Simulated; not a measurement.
# What PBE and r²SCAN cost for Li2Si2Sb3Cl

The system is a crystal of composition Li2Si2Sb3Cl. A run at the r²SCAN level (8 atoms, 12×12×2 k mesh) took 50 s, on 1 thread of an Arm Neoverse V2. Every run below took under five minutes.

Starting cell: 8 atoms, space group P3m1, edges of 4.273, 4.273 and 12.303 Å, angles of 90°, 90° and 120°, 24.31 Å³ per atom. Relaxation of cell and atoms, run with an electronic-structure code. Settings: plane waves to 420 eV with PAW; a 6×6×2 k mesh; no spin polarisation. PBE took 1.8 min on 1 thread of an Arm Neoverse V2. Result: relaxed volume 23.16 Å³/atom, no gap.

Another cell: 8 atoms, space group P3m1, edges of 3.742, 3.742 and 17.338 Å, angles of 90°, 90° and 120°, 26.29 Å³ per atom. Single point with forces and stress, computed with an electronic-structure code. Settings: plane waves to 500 eV with PAW; a 12×12×2 k mesh; no spin polarisation. r²SCAN took 50 s on 1 thread of an Arm Neoverse V2. Result: no gap, pressure −0.6 GPa, largest force 0.255 eV/Å.

The r²SCAN run was launched with `dft run input.yaml --threads 1 --pin off --max-ram 2560MiB --backend cpu --events-out ev --progress --plain --runs-dir out`.

Times are wall-clock times, each measured once on a shared host, where other jobs can slow it. The program was a development build of December 2026, and later builds may differ in speed. Results belong to these settings; their convergence is not shown here.
